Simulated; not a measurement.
# What PBE and CCSD(T) cost for AlSi3H9

AlSi3H9 (SMILES [AlH2][SiH]([SiH3])[SiH3]) has 13 atoms, and is taken here as neutral and with spin multiplicity 1. A run at the CCSD(T)/def2-TZVPP level (294 basis functions) took 1.9 min, on 4 threads of an Arm Neoverse V2.

Neighbour distances: Si–Si 2.34 Å, Al–Si 2.44 Å, Si–H 1.49 Å, Al–H 1.59 Å. Single points, computed with an electronic-structure code. Hardware for each run: 4 threads of an Arm Neoverse V2.

| Method | Basis | Energy (hartree) | Correlation energy (hartree) | HOMO–LUMO gap (eV) | Dipole (D) | Wall time | Notes |
| --- | --- | --- | --- | --- | --- | --- | --- |
| PBE-D4 | def2-TZVPP (294 functions) | −1115.73011 | – | 3.46 | 0.26 | 2.7 s | also forces |
| r²SCAN-D4 | def2-TZVPP (294 functions) | −1116.21599 | – | 3.92 | 0.27 | 4.9 s | also forces |
| B3LYP-D4 | def2-TZVPP (294 functions) | −1116.44176 | – | 4.84 | 0.33 | 6.0 s | also forces |
| PBE0-D4 | def2-TZVPP (294 functions) | −1115.84831 | – | 5.21 | – | 3.7 s |  |
| ωB97X-V | def2-TZVPP (294 functions) | −1116.15103 | – | 9.23 | – | 9.5 s |  |
| B2PLYP | def2-TZVPP (294 functions) | −1115.83045 | – | – | – | 6.0 s | 20 frozen orbitals |
| MP2 | def2-QZVPP (550 functions) | −1114.50334 | −0.49881 | – | – | 24 s | 20 frozen orbitals |
| CCSD(T) | def2-TZVPP (294 functions) | −1114.53773 | −0.56685 | – | – | 1.9 min | 20 frozen orbitals |

With matching settings and hardware, r²SCAN-D4/def2-TZVPP took about 1.8 times as long as PBE-D4/def2-TZVPP, and B3LYP-D4/def2-TZVPP about 2.2 times. No ratio to PBE-D4/def2-TZVPP is drawn for the other higher levels, since the runs differ in settings.

The CCSD(T)/def2-TZVPP run was launched with `dft run in.yaml --threads 4 --pin off --events-out ev --progress --plain --max-ram 10444MiB`.

Times are wall-clock times, each measured once on a host shared with other jobs, which makes it rough. The program was a development build of December 2026, and later builds may differ in speed. Unless noted, its times include a search for a lower state from other starts. The results hold for the settings shown, and need not be converged.
